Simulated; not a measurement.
# What PBE and CCSD(T) cost for Al2B6

Al2B6 has 8 atoms, and is taken here as neutral and with spin multiplicity 1. A run at the CCSD(T)/def2-TZVPP level (270 basis functions) needed 2.2 min, on 4 threads of an AMD EPYC 9R45 (Zen 5), building on an earlier run.

Neighbour distances: Al–B 2.18 to 2.44 Å, B–B 1.58 to 2.07 Å. Single points, computed with an electronic-structure code. Each one ran with 4 threads of an AMD EPYC 9R45 (Zen 5).

| Method | Basis | Energy (hartree) | Correlation energy (hartree) | HOMO–LUMO gap (eV) | Wall time | Notes |
| --- | --- | --- | --- | --- | --- | --- |
| LDA | def2-TZVP (260 functions) | −630.10689 | – | 1.85 | 0.65 s | no search from other starts; started from an earlier run |
| PBE-D4 | def2-TZVP (260 functions) | −633.33554 | – | 1.89 | 1.1 s | no search from other starts; started from an earlier run |
| r²SCAN-D4 | def2-TZVP (260 functions) | −633.66534 | – | 2.07 | 1.9 s | no search from other starts; started from an earlier run |
| HF | 6-31G (80 functions) | −631.47603 | – | 6.88 | 0.25 s | no search from other starts |
| B3LYP-D4 | 6-31G (80 functions) | −633.68690 | – | 2.93 | 0.50 s | no search from other starts |
| PBE0-D4 | def2-TZVP (260 functions) | −633.38387 | – | 3.23 | 2.0 s | no search from other starts; started from an earlier run |
| B2GP-PLYP | 6-31G* (120 functions) | −633.16997 | – | – | 2.0 s | 16 frozen orbitals; density fitting; also forces |
| MP2 | def2-TZVP (260 functions) | −632.45302 | −0.78884 | – | 2.5 s | 16 frozen orbitals; no search from other starts; started from an earlier run |
| RPA@PBE | def2-TZVP (260 functions) | −632.83665 | −1.23332 | – | 2.2 s | 16 frozen orbitals; no search from other starts; started from an earlier run |
| CCSD(T) | def2-TZVPP (270 functions) | −632.51117 | −0.84687 | – | 2.2 min | 16 frozen orbitals; no search from other starts; started from an earlier run |

No ratio to PBE-D4/def2-TZVP is drawn for the higher levels, because of different settings or a start from an earlier run.

The CCSD(T)/def2-TZVPP run was launched with `dft run in.yaml --threads 4 --pin off --events-out ev --progress --plain --max-ram 4787MiB`.

Times are wall-clock times, each measured once on a host shared with other jobs, which makes it rough. The times of the program are those of a development build of December 2026. Unless noted, its times include a search for a lower state from other starts. The results hold for the settings shown, and need not be converged.
